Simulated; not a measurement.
Timings for Zn2Br3: PBE, RPA@PBE and more

Zn2Br3 has 5 atoms, and is taken here as neutral and with spin multiplicity 2. A run at the RPA@PBE/def2-TZVP level (240 basis functions) needed 17 s, on 4 threads of an Arm Neoverse V1, building on an earlier run. Every run below took under a minute.

Neighbour distances: Zn–Br 2.33 to 2.75 Å, Zn–Zn 2.62 Å. Single points, computed with an electronic-structure code. Settings: unrestricted; no search from other starts. Each one ran with 4 threads of an Arm Neoverse V1.

Method     Basis                      Energy (hartree)  Correlation energy (hartree)  Dipole (D)  Wall time  Notes
LDA        def2-TZVP (240 functions)  −11264.96429      –                             –           4.6 s      started from an earlier run
PBE-D4     def2-TZVP (240 functions)  −11279.72507      –                             0.67        9.5 s      started from an earlier run; also forces
r²SCAN-D4  def2-TZVP (240 functions)  −11281.34758      –                             –           22 s       started from an earlier run
HF         STO-3G (90 functions)      −11148.98318      –                             –           25 s
PBE0-D4    def2-TZVP (240 functions)  −11280.03263      –                             –           19 s       started from an earlier run
PBE-QIDH   def2-TZVP (240 functions)  −11278.54786      –                             –           29 s       45 frozen orbitals; started from an earlier run
MP2        def2-TZVP (240 functions)  −11274.66553      −1.63431                      –           18 s       45 frozen orbitals; started from an earlier run
RPA@PBE    def2-TZVP (240 functions)  −11275.12968      −2.23096                      –           17 s       45 frozen orbitals; started from an earlier run

No ratio to PBE-D4/def2-TZVP is drawn for the higher levels, since the runs differ in settings. ⟨S²⟩ of the unrestricted determinant reaches 2.78, against 0.75 for a pure spin state.

The RPA@PBE/def2-TZVP run was launched with:
    dft run in.yaml --threads 4 --pin off --events-out ev --progress --plain --max-ram 4787MiB

Times are wall-clock times, each measured once on a host shared with other jobs, which makes it rough. The program was a development build of December 2026, and later builds may differ in speed. The results hold for the settings shown, and need not be converged.
